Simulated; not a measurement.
# SiH2F at 11 levels of theory: results, times and hardware

SiH2F has 4 atoms, and is taken here with a charge of +1 and with spin multiplicity 3, which need not be its ground state. A run at the CCSD(T)/def2-QZVPP level (187 basis functions) finished in 4.6 min, on 4 threads of an Arm Neoverse V2. Every run below took under five minutes.

Neighbour distances: Si–F 1.60 Å, Si–H 1.46 Å. Single points, run with an electronic-structure code. Settings: unrestricted.

| Method | Basis | Energy (hartree) | Correlation energy (hartree) | Wall time | Hardware | Notes |
| --- | --- | --- | --- | --- | --- | --- |
| PBE | cc-pVDZ (42 functions) | −389.78495 | – | 3.8 s | 1 thread, Arm Neoverse N1 |  |
| B97M-V | cc-pVDZ (42 functions) | −389.90681 | – | 15 s | 1 thread, Arm Neoverse N1 |  |
| r²SCAN | cc-pVDZ (42 functions) | −389.95794 | – | 10 s | 1 thread, Arm Neoverse N1 |  |
| HF | cc-pVDZ (42 functions) | −389.02584 | – | 1.3 s | 1 thread, Arm Neoverse N1 |  |
| B3LYP | cc-pVDZ (42 functions) | −390.03978 | – | 1.9 s | 1 thread, Arm Neoverse N1 |  |
| PBE0 | cc-pVDZ (42 functions) | −389.79931 | – | 1.9 s | 1 thread, Arm Neoverse N1 |  |
| ωB97M-V | cc-pVDZ (42 functions) | −389.95889 | – | 7.5 s | 1 thread, Arm Neoverse N1 |  |
| B2PLYP | cc-pVDZ (42 functions) | −389.81499 | – | 3.7 s | 1 thread, Arm Neoverse N1 | 6 frozen orbitals |
| RPA@PBE | cc-pVDZ (42 functions) | −389.46996 | −0.47560 | 4.7 s | 1 thread, Arm Neoverse N1 | 6 frozen orbitals |
| CCSD(T) | cc-pVDZ (42 functions) | −389.32700 | −0.30116 | 13 s | 1 thread, Arm Neoverse N1 | 6 frozen orbitals |
| CCSD(T) | def2-TZVPP (101 functions) | −389.47590 | −0.38164 | 15 s | 1 × NVIDIA H100 + 2 threads, AMD EPYC 7R13 (Zen 3) | 6 frozen orbitals |
| CCSD(T) | def2-QZVPP (187 functions) | −389.51966 | −0.41072 | 4.6 min | 4 threads, Arm Neoverse V2 | 6 frozen orbitals |
| CCSDT(Q) | cc-pVDZ (42 functions) | −389.32911 | −0.30327 | 44 s | 1 thread, Arm Neoverse N1 | 6 frozen orbitals |

No ratio to PBE/cc-pVDZ is drawn for the higher levels, because of different hardware or settings or searches for a lower state. CCSDT(Q)/cc-pVDZ lies 2.11 millihartree below CCSD(T)/cc-pVDZ.

The CCSD(T)/def2-QZVPP run was launched with `dft run in.yaml --threads 4 --pin off --events-out ev --progress --plain --max-ram 9574MiB`.

Times are wall-clock times, each measured once on a shared host, where other jobs can slow it. Other jobs may have used the GPU too. The program was a development build of December 2026, and later builds may differ in speed. Unless noted, its times include a search for a lower state from other starts. Results belong to these settings; their convergence is not shown here.
